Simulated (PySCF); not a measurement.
# What KT2 and PBE0 cost for C2H11GeNSi

C2H11GeNSi (SMILES CC[SiH2][NH][GeH3]) has 16 atoms, and is taken here as neutral and with spin multiplicity 1. An NMR calculation at the PBE0/pcSseg-1 level (171 basis functions) took 76 s in PySCF, on 1 thread of an Intel Xeon at 2.5 GHz. Every run below took under five minutes.

Neighbour distances include: Ge–N 1.81 Å, Si–N 1.73 Å, Si–C 1.90 Å, C–C 1.52 Å. NMR calculations with field gradients, computed with PySCF 2.14.0 (with in-house routines). Settings: density fitting.
- KT2 (3-21G, 84 functions; continuum solvent, acetone): 9.3 s on 1 thread of an Intel Xeon Platinum 8488C (Sapphire Rapids); mean C shielding 198.2 ppm, mean H shielding 30.47 ppm, HOMO–LUMO gap 5.19 eV
- PBE0 (pcSseg-1, 171 functions): 76 s on 1 thread of an Intel Xeon at 2.5 GHz; mean C shielding 178.4 ppm, mean H shielding 29.22 ppm, HOMO–LUMO gap 7.56 eV

No cost ratio is given, since the runs differ in hardware and settings.

Each time is the wall time of a single run on a host shared with other jobs, which makes it rough. Results belong to these settings; their convergence is not shown here.
